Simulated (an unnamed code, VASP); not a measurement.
HgCdS2 at 5 levels of theory: results, times and hardware

The system is a crystal of composition HgCdS2. A run at the G₀W₀@PBE level (4 atoms, 4×4×2 k mesh) finished in 70 min in VASP, with 1 MPI rank on an AMD EPYC (Zen 3).

Cell: 4 atoms, space group P-4m2, edges of 4.181, 4.181 and 5.884 Å, angles of 90°, 25.71 Å³ per atom. Single points, run with VASP 6.6.1. Settings: no spin polarisation.

Method    Basis                                k mesh  Gap (eV)  Pressure (GPa)  Largest force (eV/Å)  Wall time  Hardware                           Notes
PBE       PAW (Cd, Hg, S), 500 eV              4×4×2   0.26      1.9             0.023                 20 s       1 MPI rank, AMD EPYC 7R13 (Zen 3)  also forces and stress
r²SCAN    PAW (Cd, Hg, S), 550 eV              4×4×2   0.61      0.3             0.007                 88 s       1 MPI rank, AMD EPYC (Zen 5)       also forces and stress
HSE06     PAW (Cd, Hg, S), 400 eV              4×4×2   1.21      0.1             0.057                 16 min     1 MPI rank, Intel Xeon             also forces, stress and fields on a grid
HSE06     PAW (Cd, Hg, S), 400 eV              4×4×4   1.21      0.1             0.059                 1.8 h      1 MPI rank, AMD EPYC (Zen 3)       also forces and stress
PBE0      PAW (Cd, Hg, S), 400 eV              4×4×4   1.86      −0.1            0.055                 47 min     1 MPI rank, Intel Xeon             also forces and stress
G₀W₀@PBE  PAW (Cd_GW, Hg_sv_GW, S_GW), 500 eV  4×4×2   0.68      –               –                     70 min     1 MPI rank, AMD EPYC (Zen 3)       329 bands; screening to 120 eV; PRECFOCK = Fast

No ratio to PBE is drawn for the higher levels, since the runs differ in hardware and settings. The 0.68 eV of G₀W₀@PBE is a quasiparticle gap; its starting point has 0.26 eV. The times of r²SCAN, HSE06 (4×4×2 mesh), HSE06 (4×4×4 mesh) and PBE0 include a first step with PBE, which took 21 s, 13 s, 24 s and 19 s. Of the 70 min for G₀W₀@PBE, the GW step itself took 60 min.

The cell is the same as above. Single points, run with the unnamed code. Settings: no spin polarisation.

Method    Basis        k mesh  Gap (eV)  Pressure (GPa)  Largest force (eV/Å)  Hardware                                              Notes
PBE       PAW, 420 eV  6×6×4   0.27      1.5             0.013                 2 threads, Intel Xeon Platinum 8259CL (Cascade Lake)  also forces, stress and bands on a path
r²SCAN    PAW, 500 eV  6×6×4   0.62      0.0             0.003                 2 threads, Intel Xeon Platinum 8259CL (Cascade Lake)  also forces, stress, bands on a path and fields on a grid
HSE06     PAW, 420 eV  4×4×2   1.21      0.0             0.054                 4 threads, Arm Neoverse V1                            also forces, stress and bands on a path
G₀W₀@PBE  PAW, 420 eV  4×4×2   0.62      –               –                     2 threads, Intel Xeon Platinum 8259CL (Cascade Lake)  307 empty bands; screening to 120 eV; contour deformation

No ratio to PBE is drawn for r²SCAN, HSE06 or G₀W₀@PBE, since the runs differ in hardware or settings. The 0.62 eV of G₀W₀@PBE is a quasiparticle gap; its starting point has 0.26 eV.

Starting cell: 4 atoms, space group P-4m2, edges of 4.219, 4.219 and 5.942 Å, angles of 90°, 26.44 Å³ per atom. Relaxation of cell and atoms, computed with VASP 6.6.1. Settings: plane waves to 550 eV with PAW (Cd, Hg, S); a 6×6×4 k mesh; no spin polarisation. r²SCAN took 18 min with 1 MPI rank on an AMD EPYC (Zen 3). Result: relaxed volume 25.82 Å³/atom, gap 0.61 eV.

The time of r²SCAN includes a first relaxation with PBE, which took 1.7 min.

Each step of the G₀W₀@PBE (VASP) run was launched with:
    mpirun -np 1 vasp_std > vasp.out

Times are wall-clock times, each measured once on a host shared with other jobs, which makes it rough. The unnamed code was a development build of December 2026. Gaps are read on the k mesh, which can miss the band edges. The results hold for the settings shown, and need not be converged.
